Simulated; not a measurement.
# Timings for BaCaI4: PBEsol and r²SCAN

The system is a crystal of composition BaCaI4. A relaxation of cell and atoms at the r²SCAN+rVV10 level (6 atoms, 6×6×4 k mesh) finished in 7.2 min, on 2 threads of an Arm Neoverse V2.

Starting cell: 6 atoms, space group C2/m, edges of 8.471, 8.471 and 8.311 Å, angles of 118.6°, 118.6° and 32.3°, 46.03 Å³ per atom. Relaxation of cell and atoms, computed with an electronic-structure code. Further output: fields on a grid. Settings: plane waves to 500 eV with PAW; a 6×6×4 k mesh; no spin polarisation. r²SCAN+rVV10 took 7.2 min on 2 threads of an Arm Neoverse V2. Result: relaxed volume 45.83 Å³/atom, gap 3.73 eV.

Starting cell: 6 atoms, space group P1, edges of 8.453, 8.526 and 8.338 Å, angles of 118.5°, 118.3° and 32.1°, 46.30 Å³ per atom. Relaxation of cell and atoms, run with an electronic-structure code. Settings: plane waves to 420 eV with PAW; a 4×4×4 k mesh; no spin polarisation. PBEsol took 2.4 min on 2 threads of an Arm Neoverse V2. Result: relaxed volume 46.02 Å³/atom, gap 3.35 eV.

The r²SCAN+rVV10 run was launched with `dft run input.yaml --threads 2 --pin off --max-ram 2211MiB --backend cpu --events-out ev --progress --plain --runs-dir out`.

Times are wall-clock times, each measured once on a host shared with other jobs, which makes it rough. The times of the program are those of a development build of December 2026. Gaps are read on the k mesh, which can miss the band edges. The results hold for the settings shown, and need not be converged.
